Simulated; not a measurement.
# How long does B2PLYP take for GaBH2?

GaBH2 has 4 atoms, and is taken here with a charge of +1 and with spin multiplicity 4, which need not be its ground state. A run at the B2PLYP/def2-QZVPP level (206 basis functions) took 18 s, on 1 thread of an Intel Xeon Platinum 8581C (Emerald Rapids). Every run below took under five minutes.

Neighbour distances: Ga–B 2.04 Å, Ga–H 1.56 Å. Single points, run with an electronic-structure code. Settings: def2-QZVPP (206 functions); unrestricted.

| Method | Energy (hartree) | Wall time | Hardware | Notes |
| --- | --- | --- | --- | --- |
| BLYP | −1950.43416 | 30 s | 1 thread, Intel Xeon Platinum 8581C (Emerald Rapids) |  |
| PBE | −1950.03360 | 22 s | 1 thread, Intel Xeon Platinum 8581C (Emerald Rapids) |  |
| B97M-V | −1950.00303 | 68 s | 1 thread, Intel Xeon Platinum 8581C (Emerald Rapids) |  |
| r²SCAN | −1950.34353 | 30 s | 1 thread, Intel Xeon Platinum 8581C (Emerald Rapids) |  |
| HF | −1948.61043 | 49 s | 1 thread, Arm Neoverse V1 |  |
| B3LYP | −1950.42181 | 8.5 s | 1 thread, Intel Xeon Platinum 8581C (Emerald Rapids) |  |
| PBE0 | −1950.07259 | 7.5 s | 1 thread, Intel Xeon Platinum 8581C (Emerald Rapids) |  |
| ωB97M-V | −1950.22821 | 30 s | 1 thread, Intel Xeon Platinum 8581C (Emerald Rapids) |  |
| B2PLYP | −1949.91469 | 18 s | 1 thread, Intel Xeon Platinum 8581C (Emerald Rapids) | 15 frozen orbitals |

No ratio to PBE is drawn for the higher levels, because of searches for a lower state.

The B2PLYP run was launched with `dft run in.yaml --threads 1 --pin off --events-out ev --progress --plain --max-ram 2393MiB`.

Each time is the wall time of a single run on a host shared with other jobs, which makes it rough. The times of the program are those of a development build of December 2026. Unless noted, its times include a search for a lower state from other starts. The results hold for the settings shown, and need not be converged.
